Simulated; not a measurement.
TeBr2 at 3 levels of theory: results, times and hardware

TeBr2 has 3 atoms, and is taken here with a charge of +1 and with spin multiplicity 2. A run at the PBE0-D4/def2-TZVP level (146 basis functions) needed 8.1 s, on 4 threads of an Intel Xeon at 2.5 GHz, building on an earlier run. Every run below took under ten seconds.

Neighbour distances: Te–Br 2.49 Å. Single points, run with an electronic-structure code. Settings: def2-TZVP (146 functions); unrestricted; no search from other starts; core potential; started from an earlier run. Each run used 4 threads of an Intel Xeon at 2.5 GHz.

Method     Energy (hartree)  Wall time
PBE-D4     −5415.31102       3.6 s
r²SCAN-D4  −5416.15038       7.5 s
PBE0-D4    −5415.49035       8.1 s

No ratio to PBE-D4 is drawn for r²SCAN-D4 or PBE0-D4, because of a start from an earlier run.

The PBE0-D4 run was launched with:
    dft run in.yaml --threads 4 --pin off --events-out ev --progress --plain --max-ram 3916MiB

Each time is the wall time of a single run on a shared host, where other jobs can slow it. The program was a development build of December 2026, and later builds may differ in speed. Results belong to these settings; their convergence is not shown here.
